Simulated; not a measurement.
# Timings for Pu2O3: PBE, LC-ωPBE and more

The system is a crystal of composition Pu2O3. A run at the LC-ωPBE level (5 atoms, 4×4×2 k mesh) needed 74 s, on 8 threads of an Arm Neoverse V2, building on an earlier run. Every run below took under five minutes.

Starting cell: 5 atoms, space group P-4m2, edges of 3.923, 3.923 and 5.717 Å, angles of 90°, 17.60 Å³ per atom. Relaxations at fixed volume, computed with an electronic-structure code. Further output: populations. Settings: a 6×6×4 k mesh; spin-polarised; started from an earlier run. Hardware for each run: 8 threads of an Arm Neoverse V1.
- PBEsol-D3(BJ)+U (plane waves to 420 eV with PAW; U = 4 eV on Pu): 31 s; gap 1.17 eV
- revPBE+U (plane waves to 420 eV with PAW; U = 4 eV on Pu): 26 s; gap 1.39 eV
- r²SCAN+U (plane waves to 500 eV with PAW; U = 2 eV on Pu): 67 s; gap 0.91 eV

No ratio to PBEsol-D3(BJ)+U is drawn for r²SCAN+U, since the runs differ in settings.

The cell is the same as at the start above. Single points with forces, stress and populations, computed with an electronic-structure code. Settings: plane waves to 420 eV with PAW; a 4×4×2 k mesh; spin-polarised. Each one ran with 8 threads of an Arm Neoverse V2.
- PBE (also fields on a grid): 4.5 s; no gap, pressure −5.8 GPa, largest force 0.235 eV/Å
- LC-ωPBE (started from an earlier run; also DOS): 74 s; gap 6.67 eV, pressure −4.6 GPa, largest force 0.356 eV/Å

No ratio is drawn from the two times, since the runs differ in settings.

The LC-ωPBE run was launched with `dft run input.yaml --threads 8 --pin off --max-ram 12288MiB --backend cpu --events-out ev --progress --plain --runs-dir out`.

Each time is the wall time of a single run on a shared host, where other jobs can slow it. The program was a development build of December 2026, and later builds may differ in speed. With spin, its times can include a search for a lower state. Gaps are read on the k mesh, which can miss the band edges. The 4×4×2 mesh is coarse, and a denser one would cost more. Some runs may not have reached the lowest state. The results hold for the settings shown, and need not be converged.
